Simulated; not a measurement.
# Timings for AlSiNH3Br: HF and r²SCAN

AlSiNH3Br has 7 atoms, and is taken here as neutral and with spin multiplicity 1. A run at the r²SCAN-D4/def2-SVP level (97 basis functions) finished in 8.1 s, on 1 thread of an AMD EPYC (Zen 3). Every run below took under ten seconds.

Neighbour distances include: Al–Br 2.25 Å, Al–Si 2.56 Å, Si–N 1.63 Å, Al–N 2.03 Å. Single points, computed with an electronic-structure code. Hardware for each run: 1 thread of an AMD EPYC (Zen 3).

| Method | Basis | Energy (hartree) | HOMO–LUMO gap (eV) | Wall time | Notes |
| --- | --- | --- | --- | --- | --- |
| r²SCAN-D4 | def2-SVP (97 functions) | −3162.05378 | 2.48 | 8.1 s | no search from other starts |
| HF | STO-3G (44 functions) | −3124.79638 | – | 1.3 s |  |

No cost ratio is given, since the runs differ in settings.

The r²SCAN-D4/def2-SVP run was launched with `dft run input.yaml --threads 1 --pin off --max-ram 2610MiB --events-out events.jsonl --progress --plain --runs-dir runs`.

Each time is the wall time of a single run on a shared host, where other jobs can slow it. The times of the program are those of a development build of December 2026. Unless noted, its times include a search for a lower state from other starts. The results hold for the settings shown, and need not be converged.
